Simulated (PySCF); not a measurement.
# Timings for EuN6H18: M06-L, B3LYP and more

EuN6H18 has 25 atoms, and is taken here with a charge of +3 and with spin multiplicity 1. A run at the B3LYP level (207 basis functions) took 48 s in PySCF, on 4 threads of an AMD EPYC 7R43 (Zen 3), building on an earlier run.

Neighbour distances: Eu–N 2.59 Å, N–H 1.04 Å. Single points with forces, computed with PySCF 2.14.0. Settings: Eu lcecp-1-SVP with ECP52, N def2-SVP, H def2-SVP (207 functions); density fitting; 6 f electrons in the core, outside the multiplicity; started from an earlier run. Each one ran with 4 threads of an AMD EPYC 7R43 (Zen 3).
- M06-L: 90 s; energy −373.64266 hartree, HOMO–LUMO gap 6.80 eV
- TPSS: 83 s; energy −373.70413 hartree, HOMO–LUMO gap 6.31 eV
- B3LYP: 48 s; energy −373.68602 hartree, HOMO–LUMO gap 7.93 eV
- PBE0: 42 s; energy −373.26521 hartree, HOMO–LUMO gap 8.48 eV

No ratio to M06-L is drawn for B3LYP or PBE0, because of a start from an earlier run.

The B3LYP run was launched with `OMP_NUM_THREADS=4 python run.py`.

Times are wall-clock times, each measured once on a shared host, where other jobs can slow it. The results hold for the settings shown, and need not be converged.
